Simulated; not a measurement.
# How long does PBE-QIDH take for CH7ClOSi2?

CH7ClOSi2 (SMILES C[Si](O)([SiH3])Cl) has 12 atoms, and is taken here as neutral and with spin multiplicity 3, which need not be its ground state. A run at the PBE-QIDH/aug-cc-pVDZ level (190 basis functions) took 53 s, on 4 threads of an Arm Neoverse V1. Every run below took under a minute.

Neighbour distances include: Si–Cl 2.08 Å, Si–Si 2.34 Å, Si–O 1.64 Å, Si–C 1.86 Å. Single point, computed with an electronic-structure code. Settings: 6-31G (71 functions); unrestricted. wPBEh took 6.5 s on 4 threads of an Arm Neoverse V1. Result: energy −1155.92768 hartree.

Another geometry was used too. Neighbour distances include: Si–Cl 1.96 Å, Si–Si 2.29 Å, Si–O 1.69 Å, Si–C 1.91 Å. The geometry need not be a minimum. Single point with forces, run with an electronic-structure code. Settings: aug-cc-pVDZ (190 functions); unrestricted. PBE-QIDH (17 frozen orbitals) took 53 s on 4 threads of an Arm Neoverse V1. Result: energy −1155.76518 hartree.

The PBE-QIDH/aug-cc-pVDZ run was launched with `dft run in.yaml --threads 4 --pin off --events-out ev --progress --plain --max-ram 10444MiB`.

Each time is the wall time of a single run on a host shared with other jobs, which makes it rough. The times of the program are those of a development build of December 2026. Unless noted, its times include a search for a lower state from other starts. The results hold for the settings shown, and need not be converged.
